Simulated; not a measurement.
What PBE and RPA@PBE cost for CuNH6O3

CuNH6O3 has 11 atoms, and is taken here with a charge of −1 and with spin multiplicity 2. A run at the RPA@PBE/def2-TZVPD level (259 basis functions) finished in 13 s, on 4 threads of an Arm Neoverse V2, building on an earlier run. Every run below took under a minute.

Neighbour distances: Cu–O 1.92 to 1.93 Å, Cu–N 2.09 Å, O–H 0.96 to 0.97 Å, N–H 1.01 to 1.02 Å. Single points, computed with an electronic-structure code. Settings: unrestricted; no search from other starts. Each one ran with 4 threads of an Arm Neoverse V2.

Method     Basis                       Energy (hartree)  Correlation energy (hartree)  Wall time  Notes
PBE-D4     def2-TZVPD (259 functions)  −1924.23489       –                             4.8 s      started from an earlier run
r²SCAN-D4  def2-TZVPD (259 functions)  −1924.62848       –                             11 s       started from an earlier run
HF         STO-3G (44 functions)       −1898.96425       –                             0.75 s
HSE06-D4   def2-TZVPD (259 functions)  −1924.20283       –                             11 s       started from an earlier run
LC-ωPBE    def2-TZVPD (259 functions)  −1924.40072       –                             7.5 s      started from an earlier run
PBE0-D4    def2-TZVPD (259 functions)  −1924.21990       –                             11 s       started from an earlier run
MP2        def2-TZVPD (259 functions)  −1923.03529       −1.36467                      11 s       13 frozen orbitals; started from an earlier run
RPA@PBE    def2-TZVPD (259 functions)  −1923.59974       −2.09475                      13 s       13 frozen orbitals; started from an earlier run

No ratio to PBE-D4/def2-TZVPD is drawn for the higher levels, because of a start from an earlier run. The highest filled level lies above zero in at least one run, where the extra charge is then held only by the finite basis. ⟨S²⟩ of the unrestricted determinant reaches 1.77, against 0.75 for a pure spin state.

The RPA@PBE/def2-TZVPD run was launched with:
    dft run in.yaml --threads 4 --pin off --events-out ev --progress --plain --max-ram 4787MiB

Each time is the wall time of a single run on a host shared with other jobs, which makes it rough. The program was a development build of December 2026, and later builds may differ in speed. Results belong to these settings; their convergence is not shown here.
